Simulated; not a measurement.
# Al46Ge2O72 at 4 levels of theory: results, times and hardware

The system is a supercell of composition Al46Ge2O72 with a charge of +1 per cell. A run at the HSE06 level (120 atoms, 1×1×1 k mesh) took 78 s, on one NVIDIA H100 GPU and 4 threads of an AMD EPYC 7R13 (Zen 3).

Cell: 120 atoms, edges of 9.548, 9.548 and 13.014 Å, angles of 90°, 90° and 120°, 8.56 Å³ per atom. Single points with forces, populations and analysis of states, computed with an electronic-structure code. Settings: spin-polarised. Hardware for each run: one NVIDIA H100 GPU and 4 threads of an AMD EPYC 7R13 (Zen 3).

| Method | Basis | k mesh | Gap (eV) | Largest force (eV/Å) | Net moment (μB) | Wall time | Notes |
| --- | --- | --- | --- | --- | --- | --- | --- |
| PBE | PAW, 420 eV | 1×1×1 shifted | 0.53 | 0.155 | 1.00 | 9.2 s | symmetry off |
| PBEsol | PAW, 420 eV | 1×1×1 | 0.47 | 0.118 | 1.00 | 4.8 s |  |
| r²SCAN | PAW, 500 eV | 1×1×1 shifted | 1.00 | 0.225 | 1.00 | 14 s | symmetry off |
| HSE06 | PAW, 420 eV | 1×1×1 | 1.77 | 0.276 | 1.00 | 78 s |  |

No ratio to PBE is drawn for r²SCAN or HSE06, since the runs differ in settings. The gap is 1.30 eV wider with HSE06 than with PBEsol.

The HSE06 run was launched with `dft run in.yaml --threads 4 --pin off --max-ram 38950MiB --runs-dir r --events-out ev --progress --plain --backend cuda --devices 0, --max-vram 37GiB`.

Each time is the wall time of a single run on a host shared with other jobs, which makes it rough. Other jobs may have used the GPU too. The times of the program are those of a development build of December 2026. With spin, its times can include a search for a lower state. Gaps lie between the cell's highest filled and lowest empty level on the k mesh. The 1×1×1 mesh is coarse, and a denser one would cost more. Results belong to these settings; their convergence is not shown here.
